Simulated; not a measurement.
# C4H11AlSi: results and run times by method

C4H11AlSi has 17 atoms, and is taken here as neutral and with spin multiplicity 1. A run at the CCSD(T)/def2-SVP level (147 basis functions) finished in 60 s, on 2 threads of an Intel Xeon at 2.5 GHz (Skylake/Cascade Lake). Every run below took under five minutes.

Neighbour distances include: Al–Si 2.46 Å, Al–C 1.97 to 2.29 Å, C–C 1.37 to 1.47 Å, Si–H 1.50 Å. Single points, run with an electronic-structure code. Each run used 2 threads of an Intel Xeon at 2.5 GHz (Skylake/Cascade Lake).
- MP2 (def2-TZVPP, 362 functions; 14 frozen orbitals): 41 s; energy −689.67165 hartree, correlation energy −0.89393 hartree
- CCSD(T) (def2-SVP, 147 functions; 14 frozen orbitals): 60 s; energy −689.25660 hartree, correlation energy −0.83803 hartree

No ratio is drawn from the two times, since the runs differ in settings.

The CCSD(T)/def2-SVP run was launched with `dft run input.yaml --threads 2 --pin off --max-ram 5220MiB --events-out events.jsonl --progress --plain --runs-dir runs`.

Times are wall-clock times, each measured once on a host shared with other jobs, which makes it rough. The times of the program are those of a development build of December 2026. Unless noted, its times include a search for a lower state from other starts. Results belong to these settings; their convergence is not shown here.
